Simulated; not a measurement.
# C4H9BOSi at 3 levels of theory: results, times and hardware

C4H9BOSi (SMILES BC1C=CC[SiH2]O1) has 16 atoms, and is taken here as neutral and with spin multiplicity 1. A run at the CCSD(T)/def2-SVP level (147 basis functions) finished in 29 s, on 4 threads of an Arm Neoverse V1.

Neighbour distances include: Si–O 1.67 Å, Si–C 1.90 Å, C–O 1.42 Å, C–C 1.35 to 1.52 Å. Single points, run with an electronic-structure code. Each one ran with 4 threads of an Arm Neoverse V1.

| Method | Basis | Energy (hartree) | Correlation energy (hartree) | Wall time | Notes |
| --- | --- | --- | --- | --- | --- |
| MP2 | def2-TZVPP (354 functions) | −546.40468 | −1.11092 | 10 s | 11 frozen orbitals |
| CCSD(T) | def2-SVP (147 functions) | −545.90152 | −1.00312 | 29 s | 11 frozen orbitals |

No ratio is drawn from the two times, since the runs differ in settings.

Another geometry was used too. Neighbour distances include: Si–O 1.61 Å, Si–C 1.91 Å, C–O 1.40 Å, C–C 1.34 to 1.52 Å. Single point, run with an electronic-structure code. Settings: def2-SVP (147 functions); no search from other starts. r²SCAN-D4 took 2.2 s on 4 threads of an Arm Neoverse V1. Result: energy −546.92670 hartree.

The CCSD(T)/def2-SVP run was launched with `dft run input.yaml --threads 4 --pin off --max-ram 7830MiB --events-out events.jsonl --progress --plain --runs-dir runs`.

Times are wall-clock times, each measured once on a host shared with other jobs, which makes it rough. The times of the program are those of a development build of December 2026. Unless noted, its times include a search for a lower state from other starts. The results hold for the settings shown, and need not be converged.
